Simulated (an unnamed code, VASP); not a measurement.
# The cost of calculations on WMoO6

The system is a periodic cell of composition WMoO6. A relaxation of cell and atoms at the r²SCAN+rVV10 level (8 atoms, 6×6×6 k mesh) needed 3.7 min in the unnamed code, on 4 threads of an Arm Neoverse V1.

Starting cell: 8 atoms, space group P-1, edges of 5.282, 5.280 and 5.304 Å, angles of 60.4°, 89.7° and 60.2°, 13.21 Å³ per atom. Relaxation of cell and atoms, computed with the unnamed code. Settings: plane waves to 500 eV with PAW; a 6×6×6 k mesh; no spin polarisation. r²SCAN+rVV10 took 3.7 min on 4 threads of an Arm Neoverse V1. Result: relaxed volume 12.43 Å³/atom, gap 1.15 eV.

The cell is the same as at the start above. Single point with forces, stress and fields on a grid, computed with VASP 6.6.1. Settings: plane waves to 600 eV with PAW (Mo_sv, O, W_sv); a 6×6×4 k mesh; no spin polarisation; PBEsol, with 1 MPI rank on an AMD EPYC (Zen 5). Result: gap 0.32 eV, pressure 0.9 GPa, largest force 0.142 eV/Å.

The r²SCAN+rVV10 run was launched with `dft run input.yaml --threads 4 --pin off --max-ram 4608MiB --backend cpu --events-out ev --progress --plain --runs-dir out`.

Each time is the wall time of a single run on a host shared with other jobs, which makes it rough. The times of the unnamed code are those of a development build of December 2026. Gaps are read on the k mesh, which can miss the band edges. The results hold for the settings shown, and need not be converged.
